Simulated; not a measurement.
# How long does CCSD(T) take for CH2Li2?

CH2Li2 has 5 atoms, and is taken here as neutral and with spin multiplicity 1. A run at the CCSD(T)/def2-TZVPP level (97 basis functions) took 9.0 s, on 2 threads of an Arm Neoverse V1. Every run below took under ten seconds.

Neighbour distances: Li–C 1.89 to 1.92 Å, Li–Li 2.92 Å, C–H 1.12 to 1.13 Å. The geometry need not be a minimum. Single points with forces, computed with an electronic-structure code. Settings: def2-TZVPP (97 functions). Each run used 2 threads of an Arm Neoverse V1.

| Method | Energy (hartree) | Correlation energy (hartree) | HOMO–LUMO gap (eV) | Dipole (D) | Wall time | Notes |
| --- | --- | --- | --- | --- | --- | --- |
| PBE-D4 | −54.18567 | – | – | 5.94 | 1.1 s |  |
| r²SCAN-D4 | −54.24759 | – | – | 6.35 | 1.9 s |  |
| PBE0-D4 | −54.19425 | – | 2.17 | 6.33 | 0.95 s |  |
| ωB97M-V | −54.24447 | – | – | 6.37 | 4.1 s |  |
| CCSD(T) | −54.16128 | −0.31370 | – | – | 9.0 s | 1 frozen orbital |

On like hardware and at like settings, r²SCAN-D4 took about 1.7 times as long as PBE-D4, ωB97M-V about 3.6 times and CCSD(T) about 7.8 times. No ratio to PBE-D4 is drawn for PBE0-D4, because of a very short run.

The CCSD(T) run was launched with `dft run in.yaml --threads 2 --pin off --events-out ev --progress --plain --max-ram 3481MiB`.

Each time is the wall time of a single run on a shared host, where other jobs can slow it. The program was a development build of December 2026, and later builds may differ in speed. Unless noted, its times include a search for a lower state from other starts. Results belong to these settings; their convergence is not shown here.
